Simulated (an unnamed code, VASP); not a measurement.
# The cost of calculations on BaAl2Te4

The system is a crystal of composition BaAl2Te4. A relaxation of cell and atoms at the r²SCAN+rVV10 level (7 atoms, 4×6×4 k mesh) finished in 3.0 min in the unnamed code, on 4 threads of an Arm Neoverse N1.

Starting cell: 7 atoms, space group P2/m, edges of 6.889, 4.148 and 8.336 Å, angles of 90°, 106° and 90°, 32.71 Å³ per atom. Relaxation of cell and atoms, run with the unnamed code. Settings: plane waves to 500 eV with PAW; a 4×6×4 k mesh; no spin polarisation. r²SCAN+rVV10 took 3.0 min on 4 threads of an Arm Neoverse N1. Result: relaxed volume 33.27 Å³/atom, gap 0.71 eV.

The cell is the same as at the start above. Single point with forces and stress, run with VASP 6.6.1. Settings: plane waves to 500 eV with PAW (Al, Ba_sv, Te); a 4×6×4 k mesh; no spin polarisation; PBEsol. Result: gap 0.36 eV, pressure 0.3 GPa, largest force 0.042 eV/Å.

A busy host probably lengthened the run of PBEsol.

The r²SCAN+rVV10 run was launched with `dft run input.yaml --threads 4 --pin off --max-ram 4608MiB --backend cpu --events-out ev --progress --plain --runs-dir out`.

Times are wall-clock times, each measured once on a shared host, where other jobs can slow it. The times of the unnamed code are those of a development build of December 2026. Gaps are read on the k mesh, which can miss the band edges. The results hold for the settings shown, and need not be converged.
